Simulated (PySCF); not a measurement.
# The cost of calculations on C9H18

C9H18 (SMILES C=CCCCCC(C)C) has 27 atoms, and is taken here as neutral and with spin multiplicity 1. An NMR calculation at the PBE0/6-31G* level (162 basis functions) took 26 s in PySCF, on 1 thread of an Arm Neoverse V1.

Neighbour distances: C–C 1.32 to 1.53 Å, C–H 1.08 to 1.10 Å. NMR calculations, run with PySCF 2.14.0 (with in-house routines). Settings: 6-31G* (162 functions); density fitting. Each one ran with 1 thread of an Arm Neoverse V1.
- HCTH407: 44 s; mean C shielding 141.1 ppm, mean H shielding 30.31 ppm, HOMO–LUMO gap 5.88 eV
- PBE0: 26 s; mean C shielding 145.5 ppm, mean H shielding 30.30 ppm, HOMO–LUMO gap 8.09 eV

At the same numerical settings on the same kind of machine, PBE0 took about 0.60 times as long as HCTH407. A ratio under one can come from fewer iterations or a quieter host.

Each time is the wall time of a single run on a host shared with other jobs, which makes it rough. Results belong to these settings; their convergence is not shown here.
